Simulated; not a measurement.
# C4H7FSSi: results and run times by method

C4H7FSSi (SMILES FC=CC1CS[SiH2]1) has 14 atoms, and is taken here as neutral and with spin multiplicity 1. A run at the r²SCAN-D4/def2-SVP level (141 basis functions) needed 2.4 s, on 4 threads of an Arm Neoverse V1.

Neighbour distances include: Si–S 2.15 Å, C–S 1.84 Å, Si–C 1.93 Å, C–F 1.35 Å. Single points, computed with an electronic-structure code. Each run used 4 threads of an Arm Neoverse V1.

| Method | Basis | Energy (hartree) | Wall time | Notes |
| --- | --- | --- | --- | --- |
| r²SCAN-D4 | def2-SVP (141 functions) | −943.54371 | 2.4 s | no search from other starts |
| HF | STO-3G (50 functions) | −930.49640 | 0.20 s |  |

No cost ratio is given, since the runs differ in settings.

The r²SCAN-D4/def2-SVP run was launched with `dft run input.yaml --threads 4 --pin off --max-ram 7830MiB --events-out events.jsonl --progress --plain --runs-dir runs`.

Each time is the wall time of a single run on a host shared with other jobs, which makes it rough. The program was a development build of December 2026, and later builds may differ in speed. Unless noted, its times include a search for a lower state from other starts. The results hold for the settings shown, and need not be converged.
